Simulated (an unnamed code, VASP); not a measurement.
BeTiF4: PBE and r²SCAN

The system is a crystal of composition BeTiF4. A run at the r²SCAN level (6 atoms, 8×8×14 k mesh) finished in 27 s in the unnamed code, on 1 thread of an Intel Xeon at 2.7 GHz.

Starting cell: 6 atoms, space group Cmmm, edges of 4.707, 4.707 and 2.723 Å, angles of 90°, 90° and 91.2°, 10.05 Å³ per atom. Relaxation of cell and atoms, computed with VASP 6.6.1. Settings: plane waves to 600 eV with PAW (Be, F, Ti_sv); an 8×8×14 k mesh; no spin polarisation; PBE. Result: relaxed volume 9.86 Å³/atom, gap 0.12 eV.

Another cell: 6 atoms, space group Cmmm, edges of 4.768, 4.768 and 2.607 Å, angles of 90°, 90° and 92.4°, 9.87 Å³ per atom. Single point with forces and stress, run with the unnamed code. Settings: plane waves to 500 eV with PAW; an 8×8×14 k mesh; no spin polarisation. r²SCAN took 27 s on 1 thread of an Intel Xeon at 2.7 GHz. Result: gap 0.39 eV, pressure −4.9 GPa, largest force 0.070 eV/Å.

The r²SCAN run was launched with:
    dft run input.yaml --threads 1 --pin off --max-ram 2560MiB --backend cpu --events-out ev --progress --plain --runs-dir out

Each time is the wall time of a single run on a host shared with other jobs, which makes it rough. The times of the unnamed code are those of a development build of December 2026. Gaps are read on the k mesh, which can miss the band edges. Results belong to these settings; their convergence is not shown here.
